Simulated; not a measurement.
# BSiHIF: results and run times by method

BSiHIF (SMILES FB=[SiH]I) has 5 atoms, and is taken here as neutral and with spin multiplicity 1. A run at the r²SCAN-D4/def2-SVP level (77 basis functions) finished in 2.0 s, on 1 thread of an Arm Neoverse V2. Every run below took under ten seconds.

Neighbour distances: Si–I 2.50 Å, B–Si 1.86 Å, B–F 1.30 Å, Si–H 1.46 Å. Single points, run with an electronic-structure code. Hardware for each run: 1 thread of an Arm Neoverse V2.
- r²SCAN-D4 (def2-SVP, 77 functions; no search from other starts; core potential): 2.0 s; energy −712.31568 hartree
- HF (STO-3G, 47 functions): 0.50 s; energy −7259.25316 hartree

No ratio is drawn from the two times, since the runs differ in settings.

The r²SCAN-D4/def2-SVP run was launched with `dft run input.yaml --threads 1 --pin off --max-ram 2610MiB --events-out events.jsonl --progress --plain --runs-dir runs`.

Times are wall-clock times, each measured once on a shared host, where other jobs can slow it. The program was a development build of December 2026, and later builds may differ in speed. Unless noted, its times include a search for a lower state from other starts. The results hold for the settings shown, and need not be converged.
